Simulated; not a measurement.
# CH4O: results and run times by method

CH4O has 6 atoms, and is taken here as neutral and with spin multiplicity 1. A run at the CCSD(T)/def2-TZVPP level (118 basis functions) took 2.2 s, on 2 threads of an Intel Xeon 6975P-C (Granite Rapids).

Neighbour distances: C–O 1.30 Å, O–H 0.97 Å, C–H 1.12 Å, H–H 0.75 Å. No bond of normal length joins CH2O and H2, which come within 2.66 Å. Single points, run with an electronic-structure code. Settings: def2-TZVPP (118 functions). Each one ran with 2 threads of an Intel Xeon 6975P-C (Granite Rapids).

| Method | Energy (hartree) | Correlation energy (hartree) | HOMO–LUMO gap (eV) | Wall time | Notes |
| --- | --- | --- | --- | --- | --- |
| PBE-D4 | −115.50249 | – | – | 0.40 s |  |
| r²SCAN-D4 | −115.57257 | – | – | 0.65 s |  |
| B3LYP-D4 | −115.65356 | – | – | 0.45 s |  |
| PBE0-D4 | −115.50530 | – | 4.95 | 0.45 s |  |
| ωB97M-V | −115.59108 | – | – | 1.2 s |  |
| CCSD(T) | −115.42850 | −0.45447 | – | 2.2 s | 2 frozen orbitals |

With matching settings and hardware, CCSD(T) took about 1.8 times as long as ωB97M-V.

The CCSD(T) run was launched with `dft run in.yaml --threads 2 --pin off --events-out ev --progress --plain --max-ram 4352MiB`.

Each time is the wall time of a single run on a shared host, where other jobs can slow it. The times of the program are those of a development build of December 2026. Unless noted, its times include a search for a lower state from other starts. The results hold for the settings shown, and need not be converged.
